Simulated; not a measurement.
Zn48NO47: results and run times by method

The system is a supercell of composition Zn48NO47 with a charge of −1 per cell. A run at the HSE06 level (96 atoms, 1×1×1 shifted k mesh) needed 58 s, on one NVIDIA GB300 GPU and 8 threads of an Arm Neoverse V2.

Cell: 96 atoms, edges of 9.690, 11.189 and 10.429 Å, angles of 90°, 11.78 Å³ per atom. Single points with forces, populations and analysis of states, run with an electronic-structure code. Settings: a 1×1×1 shifted k mesh; no spin polarisation; symmetry off.

Method  Basis        Gap (eV)  Largest force (eV/Å)  Wall time  Hardware
LDA     PAW, 420 eV  1.37      0.030                 7.5 s      1 × NVIDIA H100 + 4 threads, AMD EPYC 7R13 (Zen 3)
PBE     PAW, 420 eV  1.41      0.017                 5.8 s      1 × NVIDIA H100 + 4 threads, AMD EPYC 7R13 (Zen 3)
r²SCAN  PAW, 500 eV  1.69      0.041                 10 s       1 × NVIDIA H100 + 4 threads, AMD EPYC 7R13 (Zen 3)
HSE06   PAW, 420 eV  2.74      0.090                 58 s       1 × NVIDIA GB300 + 8 threads, Arm Neoverse V2
PBE0    PAW, 420 eV  3.46      0.092                 75 s       1 × NVIDIA H100 + 4 threads, AMD EPYC 7R13 (Zen 3)

No ratio to PBE is drawn for r²SCAN, HSE06 or PBE0, because of different hardware or settings or a GPU on a shared host. The gap is 1.33 eV wider with HSE06 than with PBE.

The HSE06 run was launched with:
    dft run in.yaml --threads 8 --pin off --max-ram 118750MiB --runs-dir r --events-out ev --progress --plain --backend cuda --devices 0,

Each time is the wall time of a single run on a shared host, where other jobs can slow it. Other jobs may have used the GPU too. The times of the program are those of a development build of December 2026. Gaps lie between the cell's highest filled and lowest empty level on the k mesh. The results hold for the settings shown, and need not be converged.
